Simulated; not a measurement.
# How long does CCSD(T) take for Al2H2F2?

Al2H2F2 has 6 atoms, and is taken here as neutral and with spin multiplicity 1. A run at the CCSD(T)/def2-TZVPP level (174 basis functions) took 68 s, on 2 threads of an AMD EPYC. Every run below took under five minutes.

Neighbour distances: Al–Al 2.77 Å, Al–F 1.67 Å, Al–H 1.61 Å, F–H 0.93 Å. No bond of normal length joins Al2HF and HF, which come within 2.54 Å. Single points, run with an electronic-structure code. Settings: def2-TZVPP (174 functions). Each run used 2 threads of an AMD EPYC.

| Method | Energy (hartree) | Correlation energy (hartree) | HOMO–LUMO gap (eV) | Wall time | Notes |
| --- | --- | --- | --- | --- | --- |
| PBE-D4 | −685.41705 | – | – | 3.8 s |  |
| r²SCAN-D4 | −685.73000 | – | – | 7.0 s |  |
| B3LYP-D4 | −685.93306 | – | – | 5.5 s |  |
| PBE0-D4 | −685.45737 | – | 2.93 | 5.0 s |  |
| ωB97M-V | −685.79189 | – | – | 16 s |  |
| CCSD(T) | −684.70680 | −0.69731 | – | 68 s | 12 frozen orbitals |

With matching settings and hardware, r²SCAN-D4 took about 1.8 times as long as PBE-D4, ωB97M-V about 4.1 times and CCSD(T) about 18 times.

The CCSD(T) run was launched with `dft run in.yaml --threads 2 --pin off --events-out ev --progress --plain --max-ram 4352MiB`.

Times are wall-clock times, each measured once on a host shared with other jobs, which makes it rough. The program was a development build of December 2026, and later builds may differ in speed. Unless noted, its times include a search for a lower state from other starts. The results hold for the settings shown, and need not be converged.
